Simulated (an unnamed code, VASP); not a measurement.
# The cost of calculations on Sc

The system is a crystal of composition Sc. A run at the HSE06 level (1 atom, 6×6×6 k mesh) took 6.6 s in the unnamed code, on 4 threads of an Intel Xeon Platinum 8259CL (Cascade Lake).

Cell: 1 atom, space group Pm-3m, edges of 2.973 Å, angles of 90°, 26.29 Å³ per atom. Single points, run with the unnamed code.

| Method | Basis | k mesh | Gap (eV) | Net moment (μB) | Wall time | Hardware | Notes |
| --- | --- | --- | --- | --- | --- | --- | --- |
| PBE | PAW (another set), 420 eV | 6×6×6 | none | – | 0.36 s | 4 threads, Intel Xeon Platinum 8259CL (Cascade Lake) | no spin polarisation |
| r²SCAN | PAW (another set), 500 eV | 17×17×17 | none | 0.93 | 14 s | 2 threads, Arm Neoverse N1 | spin-polarised |
| HSE06 | PAW (another set), 420 eV | 6×6×6 | none | – | 6.6 s | 4 threads, Intel Xeon Platinum 8259CL (Cascade Lake) | no spin polarisation |

No ratio to PBE is drawn for r²SCAN or HSE06, because of different hardware or settings or a very short run.

Starting cell: 1 atom, space group Fm-3m, edges of 3.282 Å, angles of 60°, 25.00 Å³ per atom. Relaxations of cell and atoms, computed with VASP 6.6.1. Settings: a 12×12×12 k mesh; no spin polarisation.

| Method | Basis | Relaxed volume (Å³/atom) | Gap (eV) |
| --- | --- | --- | --- |
| PBE | PAW (Sc_sv), 500 eV | 24.78 | none |
| r²SCAN | PAW (Sc_sv), 600 eV | 25.26 | none |

The HSE06 run was launched with `dft run input.yaml --threads 4 --pin off --max-ram 8192MiB --backend cpu --events-out ev --progress --plain --runs-dir out`.

Each time is the wall time of a single run on a shared host, where other jobs can slow it. The times of the unnamed code are those of a development build of December 2026. With spin, its times can include a search for a lower state. Results belong to these settings; their convergence is not shown here.
